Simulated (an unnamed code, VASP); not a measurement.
How long does r²SCAN take for Sr2AlO?

The system is a crystal of composition Sr2AlO. A run at the r²SCAN level (8 atoms, 6×8×4 k mesh) finished in 40 min in VASP, with 1 MPI rank on an Intel Xeon.

Starting cell: 8 atoms, space group Pmma, edges of 6.376, 3.738 and 8.356 Å, angles of 90°, 24.89 Å³ per atom. Relaxation of cell and atoms, computed with the unnamed code. Settings: plane waves to 420 eV with PAW; a 6×8×4 k mesh; no spin polarisation; PBE. Result: relaxed volume 25.04 Å³/atom, no gap.

Another cell: 8 atoms, space group Pmma, edges of 6.279, 3.812 and 8.369 Å, angles of 90°, 25.04 Å³ per atom. Single point with forces and stress, run with VASP 6.6.1. Settings: plane waves to 660 eV with PAW (Al, O, Sr_sv); a 6×8×4 k mesh; no spin polarisation. r²SCAN took 40 min with 1 MPI rank on an Intel Xeon. Result: no gap, pressure −0.5 GPa, largest force 0.053 eV/Å.

The time of r²SCAN includes a first step with PBE, which took 9.1 min.

Each step of the r²SCAN run was launched with:
    mpirun -np 1 vasp_std > vasp.out

Times are wall-clock times, each measured once on a shared host, where other jobs can slow it. Results belong to these settings; their convergence is not shown here.
